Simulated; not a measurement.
# NiCu3 at 3 levels of theory: results, times and hardware

The system is a crystal of composition NiCu3. A run at the r²SCAN level (4 atoms, 12×12×4 k mesh) needed 2.4 min, on 4 threads of an AMD EPYC 7R43 (Zen 3).

Cell: 4 atoms, space group Cmmm, edges of 2.445, 2.445 and 8.246 Å, angles of 90°, 90° and 114.9°, 11.18 Å³ per atom. Single points with forces, stress and bands on a path, run with an electronic-structure code. Settings: all-electron LAPW; a 12×12×4 k mesh; spin-polarised. Each one ran with 4 threads of an AMD EPYC 7R43 (Zen 3).
- LDA: 2.2 min; no gap, pressure −8.3 GPa, largest force 0.019 eV/Å, net moment 0.00 μB
- PBEsol: 2.2 min; no gap, pressure −1.5 GPa, largest force 0.008 eV/Å, net moment 0.00 μB
- r²SCAN: 2.4 min; no gap, pressure 0.1 GPa, largest force 0.015 eV/Å, net moment 0.19 μB

No ratio to LDA is drawn for r²SCAN, because of possibly different states.

The r²SCAN run was launched with `dft run input.yaml --threads 4 --pin off --max-ram 12288MiB --backend cpu --events-out ev --progress --plain --runs-dir out`.

Each time is the wall time of a single run on a shared host, where other jobs can slow it. The times of the program are those of a development build of December 2026. With spin, its times can include a search for a lower state. Some runs may not have reached the lowest state. The results hold for the settings shown, and need not be converged.
